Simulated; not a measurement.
# How long does HSE06 take for Hf32O64F?

The system is a supercell of composition Hf32O64F. A run at the HSE06 level (97 atoms, 1×1×1 k mesh) finished in 62 s, on one NVIDIA H100 GPU and 4 threads of an AMD EPYC 7R13 (Zen 3). Every run below took under five minutes.

Cell: 97 atoms, edges of 10.589, 11.438 and 10.203 Å, angles of 90°, 90° and 62.4°, 11.29 Å³ per atom. Single points with forces, computed with an electronic-structure code. Settings: spin-polarised; total moment held. Each one ran with one NVIDIA H100 GPU and 4 threads of an AMD EPYC 7R13 (Zen 3).
- PBE (plane waves to 420 eV with PAW (an earlier set); 1×1×1 shifted mesh): 12 s; gap 1.00 eV, largest force 0.036 eV/Å, net moment 1.00 μB
- r²SCAN (plane waves to 500 eV with PAW (an earlier set); 1×1×1 mesh): 21 s; gap 1.42 eV, largest force 0.185 eV/Å, net moment 1.00 μB
- HSE06 (plane waves to 420 eV with PAW (an earlier set); 1×1×1 mesh): 62 s; gap 2.70 eV, largest force 0.480 eV/Å, net moment 1.00 μB

No ratio to PBE is drawn for r²SCAN or HSE06, since the runs differ in settings.

Each time is the wall time of a single run on a host shared with other jobs, which makes it rough. Other jobs may have used the GPU too. The times of the program are those of a development build of December 2026. With spin, its times can include a search for a lower state. Gaps lie between the cell's highest filled and lowest empty level on the k mesh. Results belong to these settings; their convergence is not shown here.
